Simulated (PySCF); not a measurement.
# How long does PBE0 take for C5H7P2?

C5H7P2 has 14 atoms, and is taken here with a charge of −1 and with spin multiplicity 1. An NMR calculation at the PBE0/pcSseg-1 level (168 basis functions) needed 22 s in PySCF, on 1 thread of an Arm Neoverse V1. Every run below took under a minute.

Neighbour distances: C–P 1.73 to 1.78 Å, C–C 1.37 to 1.67 Å, C–H 1.07 to 1.31 Å. No bond of normal length joins C5H6P2 and H, which come within 1.40 Å. TDDFT calculation with polarisability, computed with PySCF 2.14.0 (with in-house routines). Settings: def2-SVPD (204 functions); density fitting. ωB97X-D (5 singlets and 2 triplets) took 33 s on 1 thread of an Arm Neoverse V1. Result: lowest singlet excitation 4.09 eV, HOMO–LUMO gap 7.66 eV.

The geometry is the same as above. NMR calculation with field gradients and a triplet excitation, computed with PySCF 2.14.0 (with in-house routines). Settings: pcSseg-1 (168 functions); density fitting. PBE0 took 22 s on 1 thread of an Arm Neoverse V1. Result: mean C shielding 56.2 ppm, mean H shielding 24.91 ppm, HOMO–LUMO gap 4.57 eV.

Times are wall-clock times, each measured once on a shared host, where other jobs can slow it. The results hold for the settings shown, and need not be converged.
